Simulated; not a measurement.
# What r²SCAN and CCSD(T) cost for C4H6BCl

C4H6BCl has 12 atoms, and is taken here as neutral and with spin multiplicity 1. A run at the CCSD(T)/def2-SVP level (118 basis functions) needed 30 s, on 2 threads of an AMD EPYC (Zen 3).

Neighbour distances include: C–Cl 1.79 Å, B–Cl 2.31 Å, C–C 1.34 to 1.46 Å, B–C 1.57 Å. Single points, computed with an electronic-structure code. Each run used 2 threads of an AMD EPYC (Zen 3).

| Method | Basis | Energy (hartree) | Correlation energy (hartree) | Wall time | Notes |
| --- | --- | --- | --- | --- | --- |
| MP2 | def2-TZVPP (281 functions) | −640.09998 | −0.93801 | 21 s | 10 frozen orbitals |
| CCSD(T) | def2-SVP (118 functions) | −639.64858 | −0.84205 | 30 s | 10 frozen orbitals |

No ratio is drawn from the two times, since the runs differ in settings.

Another geometry was used too. Neighbour distances include: C–Cl 1.75 Å, B–Cl 1.97 Å, C–C 1.33 to 1.44 Å, B–C 1.58 Å. Single point, computed with an electronic-structure code. Settings: def2-SVP (118 functions); no search from other starts. r²SCAN-D4 took 4.8 s on 2 threads of an AMD EPYC (Zen 3). Result: energy −640.60214 hartree, HOMO–LUMO gap 4.03 eV.

The CCSD(T)/def2-SVP run was launched with `dft run input.yaml --threads 2 --pin off --max-ram 5220MiB --events-out events.jsonl --progress --plain --runs-dir runs`.

Each time is the wall time of a single run on a shared host, where other jobs can slow it. The program was a development build of December 2026, and later builds may differ in speed. Unless noted, its times include a search for a lower state from other starts. Results belong to these settings; their convergence is not shown here.
